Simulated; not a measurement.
# Timings for TiTe2: PBE, PBE0 and more

TiTe2 has 3 atoms, and is taken here as neutral and with spin multiplicity 3, which need not be its ground state. A run at the PBE0-D4/def2-TZVPD level (166 basis functions) needed 23 s, on 4 threads of an Arm Neoverse V1. Every run below took under a minute.

Neighbour distances: Ti–Te 2.54 Å. Single points, run with an electronic-structure code. Settings: def2-TZVPD (166 functions); unrestricted; no search from other starts; core potential. Hardware for each run: 4 threads of an Arm Neoverse V1.
- PBE-D4 (started from an earlier run): 12 s; energy −1385.30310 hartree
- r²SCAN-D4 (started from an earlier run): 50 s; energy −1385.70952 hartree
- PBE0-D4: 23 s; energy −1385.34597 hartree

No ratio to PBE-D4 is drawn for r²SCAN-D4 or PBE0-D4, because of different settings or a start from an earlier run.

The PBE0-D4 run was launched with `dft run in.yaml --threads 4 --pin off --events-out ev --progress --plain --max-ram 3916MiB`.

Each time is the wall time of a single run on a host shared with other jobs, which makes it rough. The times of the program are those of a development build of December 2026. The results hold for the settings shown, and need not be converged.
